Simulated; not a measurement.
# C3H3GaS: results and run times by method

C3H3GaS has 8 atoms, and is taken here as neutral and with spin multiplicity 1. A run at the CCSD(T)/def2-SVP level (107 basis functions) needed 11 s, on 2 threads of an Arm Neoverse V2.

Neighbour distances include: Ga–S 2.58 Å, Ga–C 2.10 Å, C–S 1.67 Å, C–C 1.37 to 1.44 Å. Single points, computed with an electronic-structure code. Each one ran with 2 threads of an Arm Neoverse V2.

| Method | Basis | Energy (hartree) | Correlation energy (hartree) | Wall time | Notes |
| --- | --- | --- | --- | --- | --- |
| MP2 | def2-TZVPP (225 functions) | −2436.97977 | −0.85117 | 11 s | 17 frozen orbitals |
| CCSD(T) | def2-SVP (107 functions) | −2436.39295 | −0.77936 | 11 s | 17 frozen orbitals |

No cost ratio is given, since the runs differ in settings.

Another geometry was used too. Neighbour distances include: Ga–S 2.55 Å, Ga–C 2.15 Å, C–S 1.66 Å, C–C 1.37 to 1.40 Å. Single point, run with an electronic-structure code. Settings: def2-SVP (107 functions); no search from other starts. r²SCAN-D4 took 2.6 s on 2 threads of an Arm Neoverse V2. Result: energy −2438.56355 hartree.

The CCSD(T)/def2-SVP run was launched with `dft run input.yaml --threads 2 --pin off --max-ram 4350MiB --events-out events.jsonl --progress --plain --runs-dir runs`.

Each time is the wall time of a single run on a host shared with other jobs, which makes it rough. The times of the program are those of a development build of December 2026. Unless noted, its times include a search for a lower state from other starts. Results belong to these settings; their convergence is not shown here.
